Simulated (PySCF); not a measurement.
# C2H12GeOSi2 at 2 levels of theory: results, times and hardware

C2H12GeOSi2 (SMILES CC[O][GeH2][SiH2][SiH3]) has 18 atoms, and is taken here as neutral and with spin multiplicity 1. An NMR calculation at the PBE0/pcSseg-1 level (200 basis functions) needed 29 s in PySCF, on 1 thread of an Arm Neoverse V2. Every run below took under a minute.

Neighbour distances include: Ge–Si 2.38 Å, Ge–O 1.80 Å, Si–Si 2.35 Å, C–O 1.40 Å. NMR calculations, computed with PySCF 2.14.0 (with in-house routines). Settings: pcSseg-1 (200 functions); density fitting. Each one ran with 1 thread of an Arm Neoverse V2.
- B97-2: 26 s; mean C shielding 139.8 ppm, mean H shielding 28.13 ppm, HOMO–LUMO gap 7.01 eV
- PBE0 (also field gradients): 29 s; mean C shielding 140.5 ppm, mean H shielding 27.98 ppm, HOMO–LUMO gap 7.26 eV

No ratio is drawn from the two times, since the runs differ in settings.

Each time is the wall time of a single run on a host shared with other jobs, which makes it rough. The results hold for the settings shown, and need not be converged.
